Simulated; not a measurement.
What PBEsol and HSE06 cost for Li33Br32

The system is a supercell of composition Li33Br32 with a charge of +1 per cell. A run at the HSE06 level (65 atoms, 1×1×1 shifted k mesh) finished in 6.9 min, on 8 threads of an Intel Xeon Platinum 8375C (Ice Lake). Every run below took under ten minutes.

Cell: 65 atoms, edges of 10.823 Å, angles of 90°, 19.50 Å³ per atom. Single point with forces, populations and analysis of states, computed with an electronic-structure code. Settings: plane waves to 420 eV with PAW; a 1×1×1 shifted k mesh; no spin polarisation; symmetry off. HSE06 took 6.9 min on 8 threads of an Intel Xeon Platinum 8375C (Ice Lake). Result: gap 6.94 eV, largest force 0.031 eV/Å.

Starting cell: 65 atoms, edges of 10.823 Å, angles of 90°, 19.50 Å³ per atom. Its atoms' positions may differ from those above. Relaxation of the atoms, run with an electronic-structure code. Further output: populations. Settings: plane waves to 420 eV with PAW; a 1×1×1 shifted k mesh; no spin polarisation; symmetry off. PBEsol took 92 s on 8 threads of an Intel Xeon 6975P-C (Granite Rapids). Result: gap 5.53 eV.

The HSE06 run was launched with:
    dft run in.yaml --threads 8 --pin off --max-ram 13300MiB --runs-dir r --events-out ev --progress --plain

Times are wall-clock times, each measured once on a shared host, where other jobs can slow it. The program was a development build of December 2026, and later builds may differ in speed. Gaps lie between the cell's highest filled and lowest empty level on the k mesh. Results belong to these settings; their convergence is not shown here.
